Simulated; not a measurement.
# Timings for GaBHS: PBE, CCSDT(Q) and more

GaBHS has 4 atoms, and is taken here as neutral and with spin multiplicity 6, which need not be its ground state. A run at the CCSDT(Q)/cc-pVDZ level (64 basis functions) finished in 1.7 min, on 1 thread of an AMD EPYC 7B13 (Zen 3).

Neighbour distances: Ga–S 2.36 Å, Ga–B 2.36 Å, B–S 1.70 Å, Ga–H 1.60 Å. Single points, computed with an electronic-structure code. Settings: cc-pVDZ (64 functions). Each one ran with 1 thread of an AMD EPYC 7B13 (Zen 3).

| Method | Energy (hartree) | Correlation energy (hartree) | Wall time | Notes |
| --- | --- | --- | --- | --- |
| PBE | −2347.67913 | – | 2.8 s | unrestricted |
| r²SCAN | −2348.14068 | – | 7.0 s | unrestricted |
| HF | −2345.80354 | – | 2.4 s | unrestricted |
| B3LYP | −2348.24293 | – | 3.7 s | unrestricted |
| HSE06 | −2347.75117 | – | 4.0 s | unrestricted |
| PBE0 | −2347.76064 | – | 3.7 s | unrestricted |
| B2PLYP | −2347.58669 | – | 4.3 s | 20 frozen orbitals; unrestricted |
| MP2 | −2345.99088 | −0.18734 | 1.6 s | 20 frozen orbitals; unrestricted |
| RPA@PBE | −2346.14499 | −0.38602 | 5.0 s | 20 frozen orbitals; unrestricted |
| SC-NEVPT2(13,11) | −2345.97872 | – | 8.5 s | frozen core; restricted open-shell |
| CCSD(T) | −2346.03370 | −0.23015 | 8.0 s | 20 frozen orbitals; unrestricted |
| CCSDT(Q) | −2346.03569 | −0.23214 | 1.7 min | 20 frozen orbitals; unrestricted |

No ratio to PBE is drawn for the higher levels, because of different settings or searches for a lower state. CCSDT(Q) lies 1.99 millihartree below CCSD(T).

The CCSDT(Q) run was launched with `dft run in.yaml --threads 1 --pin off --events-out ev --progress --plain --max-ram 2393MiB`.

Each time is the wall time of a single run on a host shared with other jobs, which makes it rough. The program was a development build of December 2026, and later builds may differ in speed. Unless noted, its times include a search for a lower state from other starts. The results hold for the settings shown, and need not be converged.
